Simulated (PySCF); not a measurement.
# Timings for C4H9ClOSi: ωB97X-D and PBE0

C4H9ClOSi (SMILES ClC1COCC[SiH2]1) has 16 atoms, and is taken here as neutral and with spin multiplicity 1. An NMR calculation at the PBE0/pcSseg-1 level (178 basis functions) finished in 12 s in PySCF, on 1 thread of an AMD EPYC 9R45 (Zen 5).

Neighbour distances include: C–Cl 1.79 Å, Si–C 1.89 to 1.90 Å, C–O 1.40 to 1.41 Å, C–C 1.53 Å. NMR calculations, computed with PySCF 2.14.0 (with in-house routines). Settings: pcSseg-1 (178 functions); density fitting. Each run used 1 thread of an AMD EPYC 9R45 (Zen 5).
- PBE0 (continuum solvent, dimethylsulfoxide): 12 s; mean C shielding 134.7 ppm, mean H shielding 28.07 ppm, HOMO–LUMO gap 8.07 eV
- ωB97X-D: 16 s; mean C shielding 135.3 ppm, mean H shielding 28.37 ppm, HOMO–LUMO gap 11.75 eV

No cost ratio is given, since the runs differ in settings.

Each time is the wall time of a single run on a shared host, where other jobs can slow it. The results hold for the settings shown, and need not be converged.
